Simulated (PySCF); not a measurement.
# C4H11NSi2 at 3 levels of theory: results, times and hardware

C4H11NSi2 (SMILES CN(C)[SiH2]C#C[SiH3]) has 18 atoms, and is taken here as neutral and with spin multiplicity 1. An NMR calculation at the PBE0/IGLO-II level (246 basis functions) finished in 44 s in PySCF, on 1 thread of an AMD EPYC 7B13 (Zen 3). Every run below took under a minute.

Neighbour distances include: Si–N 1.72 Å, Si–C 1.85 Å, C–N 1.44 Å, C–C 1.21 Å. NMR calculations with field gradients, computed with PySCF 2.14.0 (with in-house routines). Settings: density fitting. Each one ran with 1 thread of an AMD EPYC 7B13 (Zen 3).

| Method | Basis | Mean C shielding (ppm) | Mean H shielding (ppm) | HOMO–LUMO gap (eV) | Wall time | Notes |
| --- | --- | --- | --- | --- | --- | --- |
| B97-D | pcSseg-1 (188 functions) | 107.0 | 28.28 | 3.77 | 40 s | also a triplet excitation |
| HSE06 | 3-21G (93 functions) | 139.9 | 29.50 | 5.08 | 20 s |  |
| PBE0 | IGLO-II (246 functions) | 111.3 | 28.42 | 5.81 | 44 s |  |

No ratio to B97-D/pcSseg-1 is drawn for HSE06/3-21G or PBE0/IGLO-II, since the runs differ in settings.

Times are wall-clock times, each measured once on a host shared with other jobs, which makes it rough. The results hold for the settings shown, and need not be converged.
